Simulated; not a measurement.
# C4H2ClFSe: results and run times by method

C4H2ClFSe (SMILES Fc1ccc(Cl)[se]1) has 9 atoms, and is taken here as neutral and with spin multiplicity 1. A run at the CCSD(T)/def2-SVP level (130 basis functions) took 83 s, on 2 threads of an Intel Xeon at 2.5 GHz (Skylake/Cascade Lake). Every run below took under five minutes.

Neighbour distances include: C–Se 1.89 Å, C–Cl 1.72 Å, C–F 1.33 Å, C–C 1.36 to 1.44 Å. Single points, computed with an electronic-structure code. Each one ran with 2 threads of an Intel Xeon at 2.5 GHz (Skylake/Cascade Lake).

| Method | Basis | Energy (hartree) | Correlation energy (hartree) | Wall time | Notes |
| --- | --- | --- | --- | --- | --- |
| MP2 | def2-TZVPP (273 functions) | −3112.80855 | −1.33468 | 45 s | 19 frozen orbitals |
| CCSD(T) | def2-SVP (130 functions) | −3111.85532 | −1.13717 | 83 s | 19 frozen orbitals |

No ratio is drawn from the two times, since the runs differ in settings.

Another geometry was used too. Neighbour distances include: C–Se 1.87 to 1.88 Å, C–Cl 1.71 Å, C–F 1.33 Å, C–C 1.35 to 1.42 Å. Single point, run with an electronic-structure code. Settings: def2-SVP (130 functions); no search from other starts. r²SCAN-D4 took 8.1 s on 2 threads of an Intel Xeon at 2.5 GHz (Skylake/Cascade Lake). Result: energy −3114.39648 hartree, HOMO–LUMO gap 4.21 eV.

The CCSD(T)/def2-SVP run was launched with `dft run input.yaml --threads 2 --pin off --max-ram 5220MiB --events-out events.jsonl --progress --plain --runs-dir runs`.

Times are wall-clock times, each measured once on a shared host, where other jobs can slow it. The program was a development build of December 2026, and later builds may differ in speed. Unless noted, its times include a search for a lower state from other starts. The results hold for the settings shown, and need not be converged.
